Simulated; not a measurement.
# Si4F8: results and run times by method

Si4F8 has 12 atoms, and is taken here as neutral and with spin multiplicity 3, which need not be its ground state. A run at the PBE0-D4/def2-TZVP level (396 basis functions) took 33 s, on 4 threads of an Arm Neoverse V1. Every run below took under a minute.

Neighbour distances: Si–Si 2.40 Å, Si–F 1.63 Å. Single points, computed with an electronic-structure code. Settings: def2-TZVP (396 functions); unrestricted; no search from other starts. Each run used 4 threads of an Arm Neoverse V1.

| Method | Energy (hartree) | Wall time | Notes |
| --- | --- | --- | --- |
| PBE-D4 | −1956.24786 | 13 s | started from an earlier run |
| r²SCAN-D4 | −1957.14469 | 33 s | started from an earlier run |
| PBE0-D4 | −1956.32230 | 33 s |  |

No ratio to PBE-D4 is drawn for r²SCAN-D4 or PBE0-D4, because of different settings or a start from an earlier run.

The PBE0-D4 run was launched with `dft run in.yaml --threads 4 --pin off --events-out ev --progress --plain --max-ram 6963MiB`.

Times are wall-clock times, each measured once on a shared host, where other jobs can slow it. The times of the program are those of a development build of December 2026. Results belong to these settings; their convergence is not shown here.
